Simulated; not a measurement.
# LiBSiHF at 2 levels of theory: results, times and hardware

LiBSiHF has 5 atoms, and is taken here as neutral and with spin multiplicity 3, which need not be its ground state. A run at the CCSD(T)/def2-TZVPP level (137 basis functions) needed 2.7 min, on 1 thread of an AMD EPYC (Zen 3). Every run below took under five minutes.

Neighbour distances include: B–Si 2.01 Å, Li–Si 2.50 Å, B–F 1.44 Å, Li–F 1.79 Å. Single points, computed with an electronic-structure code. Settings: unrestricted. Hardware for each run: 1 thread of an AMD EPYC (Zen 3).

| Method | Basis | Energy (hartree) | Correlation energy (hartree) | Dipole (D) | Wall time | Notes |
| --- | --- | --- | --- | --- | --- | --- |
| PBE0 | def2-TZVPD (146 functions) | −422.07957 | – | 5.07 | 20 s | also forces |
| CCSD(T) | def2-TZVPP (137 functions) | −421.66616 | −0.51626 | – | 2.7 min | 7 frozen orbitals |

No ratio is drawn from the two times, since the runs differ in settings.

The CCSD(T)/def2-TZVPP run was launched with `dft run input.yaml --threads 1 --pin off --max-ram 2610MiB --events-out events.jsonl --progress --plain --runs-dir runs`.

Each time is the wall time of a single run on a host shared with other jobs, which makes it rough. The times of the program are those of a development build of December 2026. Unless noted, its times include a search for a lower state from other starts. The results hold for the settings shown, and need not be converged.
